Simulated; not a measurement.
Ga2H6S2 at 11 levels of theory: results, times and hardware

Ga2H6S2 (SMILES [SH+]1[GaH2-][SH+][GaH2-]1) has 10 atoms, and is taken here as neutral and with spin multiplicity 1. A run at the CCSD(T)/def2-TZVPP level (264 basis functions) took 5.3 min, on 4 threads of an Arm Neoverse V2.

Neighbour distances: Ga–S 2.40 Å, Ga–H 1.56 Å, S–H 1.34 Å. Single points, computed with an electronic-structure code. Hardware for each run: 4 threads of an Arm Neoverse V2.

Method      Basis                       Energy (hartree)  Correlation energy (hartree)  HOMO–LUMO gap (eV)  Dipole (D)  Wall time  Notes
LDA         def2-TZVPP (264 functions)  −4640.96918       –                             5.52                –           1.6 s
revPBE-D4   def2-TZVPP (264 functions)  −4649.41040       –                             5.78                –           2.8 s
B97M-V      def2-TZVPP (264 functions)  −4648.88159       –                             6.23                –           14 s
r²SCAN-D4   def2-TZVPP (264 functions)  −4649.74379       –                             6.35                1.71        7.5 s      also forces
HSE06-D4    def2-TZVPP (264 functions)  −4649.01885       –                             6.89                –           6.5 s
PBE0-D4     def2-TZVPP (264 functions)  −4649.03606       –                             7.65                –           6.0 s
r²SCAN0-D4  def2-TZVPP (264 functions)  −4649.68362       –                             8.05                –           10 s
PBE-QIDH    def2-TZVPP (264 functions)  −4648.18543       –                             –                   –           9.0 s      28 frozen orbitals
MP2         def2-QZVPP (498 functions)  −4646.64097       −1.37529                      –                   –           34 s       28 frozen orbitals
RPA@PBE     def2-TZVPP (264 functions)  −4646.47822       −1.40826                      –                   –           6.5 s      28 frozen orbitals
CCSD(T)     def2-TZVPP (264 functions)  −4646.09254       −0.92995                      –                   –           5.3 min    28 frozen orbitals

At the same numerical settings on the same kind of machine, PBE-QIDH/def2-TZVPP took about 5.5 times as long as LDA/def2-TZVPP, RPA@PBE/def2-TZVPP about 3.9 times and CCSD(T)/def2-TZVPP about 190 times. No ratio to LDA/def2-TZVPP is drawn for r²SCAN-D4/def2-TZVPP or MP2/def2-QZVPP, since the runs differ in settings.

The CCSD(T)/def2-TZVPP run was launched with:
    dft run in.yaml --threads 4 --pin off --events-out ev --progress --plain --max-ram 11315MiB

Each time is the wall time of a single run on a host shared with other jobs, which makes it rough. The times of the program are those of a development build of December 2026. Unless noted, its times include a search for a lower state from other starts. The results hold for the settings shown, and need not be converged.
